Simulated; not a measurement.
What PBE and CCSDT(Q) cost for BSiP

BSiP has 3 atoms, and is taken here with a charge of +1 and with spin multiplicity 4, which need not be its ground state. A run at the CCSDT(Q)/cc-pVTZ level (98 basis functions) needed 23 s, on one NVIDIA H100 GPU and 2 threads of an AMD EPYC 7R13 (Zen 3).

Neighbour distances: Si–P 2.13 Å, B–P 1.81 Å, B–Si 2.03 Å. Single points, run with an electronic-structure code. Settings: unrestricted.

Method    Basis                       Energy (hartree)  Correlation energy (hartree)  Wall time  Hardware                                            Notes
PBE       cc-pVTZ (98 functions)      −654.91218        –                             7.0 s      1 × NVIDIA H100 + 2 threads, AMD EPYC 7R13 (Zen 3)
r²SCAN    cc-pVTZ (98 functions)      −655.18871        –                             10 s       1 × NVIDIA H100 + 2 threads, AMD EPYC 7R13 (Zen 3)
HF        cc-pVTZ (98 functions)      −653.96291        –                             5.5 s      1 thread, AMD EPYC 7R13 (Zen 3)
B3LYP     cc-pVTZ (98 functions)      −655.28166        –                             5.5 s      1 × NVIDIA H100 + 2 threads, AMD EPYC 7R13 (Zen 3)
PBE0      cc-pVTZ (98 functions)      −654.96578        –                             12 s       1 × NVIDIA H100 + 2 threads, AMD EPYC 7R13 (Zen 3)
ωB97M-V   cc-pVTZ (98 functions)      −655.19715        –                             6.0 s      1 × NVIDIA H100 + 2 threads, AMD EPYC 7R13 (Zen 3)
B2PLYP    cc-pVTZ (98 functions)      −654.98266        –                             8.5 s      1 × NVIDIA H100 + 2 threads, AMD EPYC 7R13 (Zen 3)  11 frozen orbitals
MP2       def2-mTZVP (63 functions)   −654.14405        −0.21329                      2.0 s      1 thread, Arm Neoverse V1                           11 frozen orbitals; density fitting
RPA@PBE   cc-pVTZ (98 functions)      −654.42802        −0.49412                      21 s       1 × NVIDIA H100 + 2 threads, AMD EPYC 7R13 (Zen 3)  11 frozen orbitals
CCSD(T)   cc-pVTZ (98 functions)      −654.27419        −0.31127                      12 s       1 × NVIDIA H100 + 2 threads, AMD EPYC 7R13 (Zen 3)  11 frozen orbitals
CCSD(T)   def2-QZVPP (197 functions)  −654.30192        −0.32848                      61 s       4 threads, Arm Neoverse V1                          11 frozen orbitals
CCSDT(Q)  cc-pVTZ (98 functions)      −654.27795        −0.31502                      23 s       1 × NVIDIA H100 + 2 threads, AMD EPYC 7R13 (Zen 3)  11 frozen orbitals

No ratio to PBE/cc-pVTZ is drawn for the higher levels, because of different hardware or settings or searches for a lower state. CCSDT(Q)/cc-pVTZ lies 3.76 millihartree below CCSD(T)/cc-pVTZ.

The CCSDT(Q)/cc-pVTZ run was launched with:
    dft run in.yaml --threads 2 --pin off --events-out ev --progress --plain --max-ram 24576MiB --backend cuda --devices 0, --max-vram 18GiB

Each time is the wall time of a single run on a shared host, where other jobs can slow it. Other jobs may have used the GPU too. The program was a development build of December 2026, and later builds may differ in speed. Unless noted, its times include a search for a lower state from other starts. The results hold for the settings shown, and need not be converged.
